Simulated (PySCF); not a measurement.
# C3H8N2OSi: results and run times by method

C3H8N2OSi (SMILES [H]N=C[SiH2]NC(C)=O) has 15 atoms, and is taken here as neutral and with spin multiplicity 1. An NMR calculation at the PBE0/pcSseg-1 level (166 basis functions) took 30 s in PySCF, on 1 thread of an Intel Xeon at 2.7 GHz.

Neighbour distances include: Si–N 1.75 Å, Si–C 1.90 Å, C–O 1.22 Å, C–N 1.27 to 1.36 Å. NMR calculations, computed with PySCF 2.14.0 (with in-house routines). Settings: pcSseg-1 (166 functions); density fitting. Each run used 1 thread of an Intel Xeon at 2.7 GHz.

| Method | Mean C shielding (ppm) | Mean H shielding (ppm) | HOMO–LUMO gap (eV) | Wall time | Notes |
| --- | --- | --- | --- | --- | --- |
| PBE0 | 50.4 | 25.84 | 6.63 | 30 s | continuum solvent, tetrahydrofuran |
| ωB97X-D | 51.4 | 26.15 | 10.17 | 50 s |  |

No cost ratio is given, since the runs differ in settings.

Each time is the wall time of a single run on a shared host, where other jobs can slow it. Results belong to these settings; their convergence is not shown here.
